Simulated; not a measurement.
# How long does r²SCAN take for SnGeNH2F?

SnGeNH2F has 6 atoms, and is taken here as neutral and with spin multiplicity 1. A run at the r²SCAN-D4/def2-SVP level (96 basis functions) finished in 3.3 s, on 1 thread of an Intel Xeon Platinum 8259CL (Cascade Lake). Every run below took under ten seconds.

Neighbour distances: Sn–F 2.09 Å, Sn–N 2.08 Å, Ge–N 1.66 Å. No bond of normal length joins SnGeNF, H and H, which come within 0.80 Å. Single points, computed with an electronic-structure code. Each run used 1 thread of an Intel Xeon Platinum 8259CL (Cascade Lake).

| Method | Basis | Energy (hartree) | HOMO–LUMO gap (eV) | Wall time | Notes |
| --- | --- | --- | --- | --- | --- |
| r²SCAN-D4 | def2-SVP (96 functions) | −2446.71846 | 3.15 | 3.3 s | no search from other starts; core potential |
| HF | STO-3G (57 functions) | −8167.89126 | – | 1.7 s |  |

No cost ratio is given, since the runs differ in settings.

The r²SCAN-D4/def2-SVP run was launched with `dft run input.yaml --threads 1 --pin off --max-ram 2610MiB --events-out events.jsonl --progress --plain --runs-dir runs`.

Each time is the wall time of a single run on a shared host, where other jobs can slow it. The times of the program are those of a development build of December 2026. Unless noted, its times include a search for a lower state from other starts. Results belong to these settings; their convergence is not shown here.
